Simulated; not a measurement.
# The cost of calculations on CFSi2

CFSi2 (SMILES [C]#[Si][Si]F) has 4 atoms, and is taken here as neutral and with spin multiplicity 2. A run at the r²SCAN-D4/def2-SVP level (64 basis functions) took 9.3 s, on 1 thread of an AMD EPYC (Zen 3). Every run below took under ten seconds.

Neighbour distances: Si–Si 2.25 Å, Si–F 1.67 Å, Si–C 1.73 Å. Single points, run with an electronic-structure code. Settings: unrestricted. Each run used 1 thread of an AMD EPYC (Zen 3).

| Method | Basis | Energy (hartree) | Wall time | Notes |
| --- | --- | --- | --- | --- |
| r²SCAN-D4 | def2-SVP (64 functions) | −716.31389 | 9.3 s | no search from other starts |
| HF | STO-3G (28 functions) | −706.41310 | 6.6 s |  |

No ratio is drawn from the two times, since the runs differ in settings. ⟨S²⟩ of the unrestricted determinant reaches 2.40, against 0.75 for a pure spin state. A busy host probably lengthened the run of HF/STO-3G.

The r²SCAN-D4/def2-SVP run was launched with `dft run input.yaml --threads 1 --pin off --max-ram 2610MiB --events-out events.jsonl --progress --plain --runs-dir runs`.

Each time is the wall time of a single run on a host shared with other jobs, which makes it rough. The times of the program are those of a development build of December 2026. Unless noted, its times include a search for a lower state from other starts. The results hold for the settings shown, and need not be converged.
